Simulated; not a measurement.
# Hf2Ge: results and run times by method

The system is a crystal of composition Hf2Ge. A relaxation of cell and atoms at the r²SCAN level (6 atoms, 10×10×10 k mesh) needed 8.5 min, on 1 thread of an Arm Neoverse V2. Every run below took under ten minutes.

Starting cell: 6 atoms, space group I4/mcm, edges of 5.353 Å, angles of 104.1°, 104.1° and 120.7°, 19.10 Å³ per atom. Relaxations of cell and atoms, computed with an electronic-structure code. Settings: a 10×10×10 k mesh; no spin polarisation. Hardware for each run: 1 thread of an Arm Neoverse V2.

| Method | Basis | Relaxed volume (Å³/atom) | Gap (eV) | Wall time |
| --- | --- | --- | --- | --- |
| PBE | PAW, 420 eV | 19.49 | none | 6.2 min |
| r²SCAN | PAW, 500 eV | 19.20 | none | 8.5 min |

No ratio is drawn from the two times, since the runs differ in settings.

The r²SCAN run was launched with `dft run input.yaml --threads 1 --pin off --max-ram 2560MiB --backend cpu --events-out ev --progress --plain --runs-dir out`.

Each time is the wall time of a single run on a shared host, where other jobs can slow it. The times of the program are those of a development build of December 2026. Results belong to these settings; their convergence is not shown here.
